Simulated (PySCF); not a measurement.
Timings for C3H4NO3S: OPBE and PBE0

C3H4NO3S (SMILES N#CCCS(=O)(=O)[O-]) has 12 atoms, and is taken here with a charge of −1 and with spin multiplicity 1. An NMR calculation at the PBE0/pcSseg-1 level (163 basis functions) took 43 s in PySCF, on 1 thread of an Intel Xeon at 2.5 GHz.

Neighbour distances include: S–O 1.46 Å, C–S 1.85 Å, C–N 1.15 Å, C–C 1.43 to 1.52 Å. NMR calculation, run with PySCF 2.14.0 (with in-house routines). Settings: pcSseg-1 (163 functions); density fitting. PBE0 took 43 s on 1 thread of an Intel Xeon at 2.5 GHz. Result: mean C shielding 121.0 ppm, mean H shielding 29.12 ppm, HOMO–LUMO gap 6.72 eV.

Another geometry was used too. Neighbour distances include: S–O 1.46 Å, C–S 1.85 Å, C–N 1.15 Å, C–C 1.43 to 1.51 Å. NMR calculation with field gradients and a triplet excitation, run with PySCF 2.14.0 (with in-house routines). Settings: MINI (48 functions); density fitting; continuum solvent, chloroform. OPBE took 5.2 s on 1 thread of an Arm Neoverse V1. Result: mean C shielding 178.3 ppm, mean H shielding 28.60 ppm, HOMO–LUMO gap 2.65 eV.

Times are wall-clock times, each measured once on a host shared with other jobs, which makes it rough. Results belong to these settings; their convergence is not shown here.
